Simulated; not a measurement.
# What HF and r²SCAN cost for CHNSi2

CHNSi2 (SMILES [Si]=C[N+]#[Si]) has 5 atoms, and is taken here with a charge of +1 and with spin multiplicity 2. A run at the r²SCAN-D4/def2-SVP level (69 basis functions) took 8.7 s, on 1 thread of an Intel Xeon at 2.5 GHz (Skylake/Cascade Lake). Every run below took under ten seconds.

Neighbour distances: Si–N 1.63 Å, Si–C 1.86 Å, C–N 1.30 Å, C–H 1.10 Å. Single points, computed with an electronic-structure code. Settings: unrestricted. Each one ran with 1 thread of an Intel Xeon at 2.5 GHz (Skylake/Cascade Lake).
- r²SCAN-D4 (def2-SVP, 69 functions; no search from other starts): 8.7 s; energy −671.70744 hartree
- HF (STO-3G, 29 functions): 6.6 s; energy −662.68008 hartree

No cost ratio is given, since the runs differ in settings. ⟨S²⟩ of the unrestricted determinant reaches 0.90, against 0.75 for a pure spin state. A busy host probably lengthened the run of HF/STO-3G.

The r²SCAN-D4/def2-SVP run was launched with `dft run input.yaml --threads 1 --pin off --max-ram 2610MiB --events-out events.jsonl --progress --plain --runs-dir runs`.

Each time is the wall time of a single run on a shared host, where other jobs can slow it. The times of the program are those of a development build of December 2026. Unless noted, its times include a search for a lower state from other starts. Results belong to these settings; their convergence is not shown here.
